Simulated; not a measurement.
# C2H5NSi at 6 levels of theory: results, times and hardware

C2H5NSi has 9 atoms, and is taken here as neutral and with spin multiplicity 1. A run at the CCSD(T)/def2-TZVPP level (205 basis functions) needed 63 s, on 2 threads of an Arm Neoverse V2. Every run below took under five minutes.

Neighbour distances include: Si–N 1.99 Å, Si–C 1.91 to 1.92 Å, C–N 1.27 Å, N–H 1.02 Å. Single points, run with an electronic-structure code. Settings: def2-TZVPP (205 functions). Hardware for each run: 2 threads of an Arm Neoverse V2.

| Method | Energy (hartree) | Correlation energy (hartree) | HOMO–LUMO gap (eV) | Wall time | Notes |
| --- | --- | --- | --- | --- | --- |
| PBE-D4 | −423.13688 | – | – | 2.1 s |  |
| r²SCAN-D4 | −423.34179 | – | – | 4.5 s |  |
| B3LYP-D4 | −423.48606 | – | – | 2.7 s |  |
| PBE0-D4 | −423.17117 | – | 4.40 | 3.0 s |  |
| ωB97M-V | −423.37363 | – | – | 9.0 s |  |
| CCSD(T) | −422.72124 | −0.71138 | – | 63 s | 8 frozen orbitals |

With matching settings and hardware, r²SCAN-D4 took about 2.1 times as long as PBE-D4, ωB97M-V about 4.3 times and CCSD(T) about 30 times.

The CCSD(T) run was launched with `dft run in.yaml --threads 2 --pin off --events-out ev --progress --plain --max-ram 4352MiB`.

Each time is the wall time of a single run on a host shared with other jobs, which makes it rough. The program was a development build of December 2026, and later builds may differ in speed. Unless noted, its times include a search for a lower state from other starts. The results hold for the settings shown, and need not be converged.
